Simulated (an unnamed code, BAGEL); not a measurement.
# The cost of calculations on SiSeF3

SiSeF3 has 5 atoms, and is taken here with a charge of +1 and with spin multiplicity 1. A run at the B3LYP/def2-SVP level (92 basis functions) needed 17 s in BAGEL, on 1 thread of an Arm Neoverse V2.

Neighbour distances: Si–Se 2.24 Å, Si–F 1.57 Å. Single points, computed with BAGEL 1.2.2. Settings: def2-SVP (92 functions); density fitting with qzvpp-jkfit. Each one ran with 1 thread of an Arm Neoverse V2.

| Method | Energy (hartree) | HOMO–LUMO gap (eV) | Wall time |
| --- | --- | --- | --- |
| HF | −2986.23845 | 8.40 | 3.3 s |
| B3LYP | −2989.74380 | 0.77 | 17 s |
| PBE0 | −2989.00150 | 1.23 | 13 s |

With matching settings and hardware, PBE0 took about 3.9 times as long as HF.

Neighbour distances: Si–Se 2.24 Å, Si–F 1.57 Å. Single point with forces, run with the unnamed code. Settings: 6-31G (67 functions). wPBEh took 2.6 s on 4 threads of an Arm Neoverse V2. Result: energy −2989.09795 hartree.

The B3LYP/def2-SVP run was launched with `BAGEL_NUM_THREADS=1 BAGEL input.json > input.out`.

Times are wall-clock times, each measured once on a shared host, where other jobs can slow it. The unnamed code was a development build of December 2026, and later builds may differ in speed. Unless noted, its times include a search for a lower state from other starts. The results hold for the settings shown, and need not be converged.
